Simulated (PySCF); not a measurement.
# C2H2BF3: results and run times by method

C2H2BF3 (SMILES C=C(F)B(F)F) has 8 atoms, and is taken here as neutral and with spin multiplicity 1. An NMR calculation at the B3LYP/pcSseg-2 level (244 basis functions) finished in 21 s in PySCF, on 1 thread of an Arm Neoverse V2. Every run below took under a minute.

Neighbour distances include: C–F 1.34 Å, B–F 1.31 to 1.32 Å, C–C 1.34 Å, B–C 1.56 Å. NMR calculations, computed with PySCF 2.14.0 (with in-house routines). Settings: pcSseg-2 (244 functions); density fitting. Each run used 1 thread of an Arm Neoverse V2.

| Method | Mean C shielding (ppm) | Mean H shielding (ppm) | HOMO–LUMO gap (eV) | Wall time |
| --- | --- | --- | --- | --- |
| LDA | 25.7 | 24.82 | 4.37 | 21 s |
| PBE | 30.4 | 25.34 | 4.43 | 25 s |
| B3LYP | 28.6 | 25.49 | 6.15 | 21 s |
| PBE0 | 33.6 | 25.27 | 6.62 | 21 s |
| ωB97X-D | 32.8 | 25.36 | 10.34 | 27 s |

With matching settings and hardware, PBE0 took about 0.81 times as long as PBE. A ratio under one can come from fewer iterations or a quieter host.

Each time is the wall time of a single run on a host shared with other jobs, which makes it rough. Results belong to these settings; their convergence is not shown here.
